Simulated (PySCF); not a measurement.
# C5H12Si at 2 levels of theory: results, times and hardware

C5H12Si (SMILES CCCC1C[SiH2]1) has 18 atoms, and is taken here as neutral and with spin multiplicity 1. An NMR calculation at the PBE0/pcSseg-1 level (169 basis functions) needed 59 s in PySCF, on 1 thread of an Intel Xeon at 2.5 GHz. Every run below took under five minutes.

Neighbour distances: Si–C 1.86 to 1.87 Å, C–C 1.51 to 1.54 Å, Si–H 1.48 to 1.49 Å, C–H 1.10 to 1.11 Å. NMR calculations, computed with PySCF 2.14.0 (with in-house routines). Settings: pcSseg-1 (169 functions); density fitting. Each run used 1 thread of an Intel Xeon at 2.5 GHz.

| Method | Mean C shielding (ppm) | Mean H shielding (ppm) | HOMO–LUMO gap (eV) | Wall time | Notes |
| --- | --- | --- | --- | --- | --- |
| KT3 | 162.7 | 30.06 | 5.27 | 88 s |  |
| PBE0 | 167.1 | 29.99 | 7.12 | 59 s | continuum solvent, water |

No cost ratio is given, since the runs differ in settings.

Each time is the wall time of a single run on a shared host, where other jobs can slow it. Results belong to these settings; their convergence is not shown here.
